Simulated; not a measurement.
# C4H10Si: results and run times by method

C4H10Si (SMILES C[Si]1(C)CC1) has 15 atoms, and is taken here as neutral and with spin multiplicity 1. A run at the CCSD(T)/def2-TZVPP level (306 basis functions) finished in 3.5 min, on 4 threads of an AMD EPYC 9R45 (Zen 5). Every run below took under five minutes.

Neighbour distances: Si–C 1.84 to 1.86 Å, C–C 1.56 Å, C–H 1.09 Å. Single points, run with an electronic-structure code. Each run used 4 threads of an AMD EPYC 9R45 (Zen 5).

| Method | Basis | Energy (hartree) | Correlation energy (hartree) | HOMO–LUMO gap (eV) | Dipole (D) | Wall time | Notes |
| --- | --- | --- | --- | --- | --- | --- | --- |
| PBE-D4 | def2-TZVPP (306 functions) | −447.62740 | – | 5.51 | 0.90 | 1.3 s | also forces |
| r²SCAN-D4 | def2-TZVPP (306 functions) | −447.87261 | – | 6.45 | 0.94 | 1.9 s | also forces |
| PBE0-D4 | def2-TZVPP (306 functions) | −447.68613 | – | 7.43 | – | 1.4 s |  |
| ωB97M-V | def2-TZVPP (306 functions) | −447.87882 | – | 11.00 | 1.05 | 4.9 s | also forces |
| ωB97X-V | def2-TZVPP (306 functions) | −447.90673 | – | 11.57 | – | 3.4 s |  |
| B2PLYP | def2-TZVPP (306 functions) | −447.71690 | – | – | – | 2.5 s | 9 frozen orbitals |
| MP2 | def2-QZVPP (598 functions) | −447.16909 | −0.87520 | – | – | 13 s | 9 frozen orbitals |
| CCSD(T) | def2-TZVPP (306 functions) | −447.19284 | −0.91537 | – | – | 3.5 min | 9 frozen orbitals |

On like hardware and at like settings, r²SCAN-D4/def2-TZVPP took about 1.5 times as long as PBE-D4/def2-TZVPP, and ωB97M-V/def2-TZVPP about 3.8 times. No ratio to PBE-D4/def2-TZVPP is drawn for the other higher levels, since the runs differ in settings.

The CCSD(T)/def2-TZVPP run was launched with `dft run in.yaml --threads 4 --pin off --events-out ev --progress --plain --max-ram 10444MiB`.

Times are wall-clock times, each measured once on a shared host, where other jobs can slow it. The program was a development build of December 2026, and later builds may differ in speed. Unless noted, its times include a search for a lower state from other starts. Results belong to these settings; their convergence is not shown here.
